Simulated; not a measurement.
# The cost of calculations on CH2AlCuGe

CH2AlCuGe has 6 atoms, and is taken here as neutral and with spin multiplicity 3, which need not be its ground state. A run at the PBE0/def2-TZVPD level (200 basis functions) needed 24 s, on 2 threads of an Arm Neoverse V2. Every run below took under a minute.

Neighbour distances include: Cu–Ge 2.47 Å, Al–Ge 2.74 Å, Cu–Al 2.38 Å, Ge–C 1.87 Å. Single point, run with an electronic-structure code. Settings: def2-TZVPD (200 functions); unrestricted. PBE0 took 24 s on 2 threads of an Arm Neoverse V2. Result: energy −3998.52233 hartree.

Another geometry was used too. Neighbour distances include: Cu–Ge 2.57 Å, Al–Ge 2.78 Å, Cu–Al 2.35 Å, Ge–C 1.87 Å. Single point, run with an electronic-structure code. Settings: def2-SVP (105 functions); unrestricted; no search from other starts. r²SCAN-D4 took 6.0 s on 2 threads of an Arm Neoverse V2. Result: energy −3998.49339 hartree.

The PBE0/def2-TZVPD run was launched with `dft run input.yaml --threads 2 --pin off --max-ram 4350MiB --events-out events.jsonl --progress --plain --runs-dir runs`.

Times are wall-clock times, each measured once on a host shared with other jobs, which makes it rough. The times of the program are those of a development build of December 2026. Unless noted, its times include a search for a lower state from other starts. The results hold for the settings shown, and need not be converged.
